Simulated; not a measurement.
# What PBE and CCSD(T) cost for MgH3SO

MgH3SO has 6 atoms, and is taken here with a charge of +1 and with spin multiplicity 1. A run at the CCSD(T)/def2-TZVPP level (147 basis functions) needed 25 s, on 2 threads of an Arm Neoverse V1. Every run below took under a minute.

Neighbour distances: Mg–S 2.23 Å, Mg–O 1.99 Å, S–H 1.35 Å, O–H 0.97 Å. Single points, computed with an electronic-structure code. Settings: def2-TZVPP (147 functions). Hardware for each run: 2 threads of an Arm Neoverse V1.

| Method | Energy (hartree) | Correlation energy (hartree) | HOMO–LUMO gap (eV) | Wall time | Notes |
| --- | --- | --- | --- | --- | --- |
| PBE-D4 | −674.78939 | – | – | 1.5 s |  |
| r²SCAN-D4 | −675.07609 | – | – | 3.2 s |  |
| B3LYP-D4 | −675.21146 | – | – | 2.2 s |  |
| PBE0-D4 | −674.84236 | – | 4.40 | 1.9 s |  |
| ωB97M-V | −675.10521 | – | – | 8.0 s |  |
| CCSD(T) | −674.31011 | −0.66506 | – | 25 s | 7 frozen orbitals |

On like hardware and at like settings, r²SCAN-D4 took about 2.1 times as long as PBE-D4, ωB97M-V about 5.3 times and CCSD(T) about 17 times.

The CCSD(T) run was launched with `dft run in.yaml --threads 2 --pin off --events-out ev --progress --plain --max-ram 4352MiB`.

Times are wall-clock times, each measured once on a shared host, where other jobs can slow it. The times of the program are those of a development build of December 2026. Unless noted, its times include a search for a lower state from other starts. Results belong to these settings; their convergence is not shown here.
